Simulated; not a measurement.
# The cost of calculations on Ti4B8

The system is a slab of composition Ti4B8. A run at the r²SCAN level (12 atoms, 12×12×1 k mesh) needed 31 s, on 1 thread of an Intel Xeon Platinum 8488C (Sapphire Rapids).

Cell: 12 atoms, edges of 3.017, 3.017 and 26.150 Å, angles of 90°, 90° and 120°. Single points with forces and stress, run with an electronic-structure code. Settings: a 12×12×1 k mesh; no spin polarisation. Hardware for each run: 1 thread of an Intel Xeon Platinum 8488C (Sapphire Rapids).

| Method | Basis | Gap (eV) | Largest force (eV/Å) | Wall time | Notes |
| --- | --- | --- | --- | --- | --- |
| PBEsol | PAW, 420 eV | none | 1.084 | 15 s |  |
| r²SCAN | PAW, 500 eV | none | 1.219 | 31 s | also fields on a grid |

No ratio is drawn from the two times, since the runs differ in settings. The forces show that the atoms are well away from equilibrium.

The r²SCAN run was launched with `dft run input.yaml --threads 1 --pin off --max-ram 3072MiB --backend cpu --events-out ev --progress --plain --runs-dir out`.

Each time is the wall time of a single run on a host shared with other jobs, which makes it rough. The program was a development build of December 2026, and later builds may differ in speed. Results belong to these settings; their convergence is not shown here.
